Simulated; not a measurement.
# Timings for WS4: PBE, PBE0 and more

WS4 has 5 atoms, and is taken here with a charge of +1 and with spin multiplicity 2. A run at the PBE0-D4/def2-TZVP level (188 basis functions) needed 16 s, on 4 threads of an AMD EPYC 7R43 (Zen 3). Every run below took under a minute.

Neighbour distances: W–S 2.15 to 2.40 Å, S–S 2.11 Å. Single points, computed with an electronic-structure code. Settings: def2-TZVP (188 functions); unrestricted; no search from other starts; core potential. Each run used 4 threads of an AMD EPYC 7R43 (Zen 3).

| Method | Energy (hartree) | Wall time | Notes |
| --- | --- | --- | --- |
| PBE-D4 | −1659.13531 | 6.0 s | started from an earlier run |
| r²SCAN-D4 | −1659.67507 | 16 s | started from an earlier run |
| PBE0-D4 | −1659.17151 | 16 s |  |

No ratio to PBE-D4 is drawn for r²SCAN-D4 or PBE0-D4, because of different settings or a start from an earlier run.

The PBE0-D4 run was launched with `dft run in.yaml --threads 4 --pin off --events-out ev --progress --plain --max-ram 4787MiB`.

Each time is the wall time of a single run on a shared host, where other jobs can slow it. The program was a development build of December 2026, and later builds may differ in speed. Results belong to these settings; their convergence is not shown here.
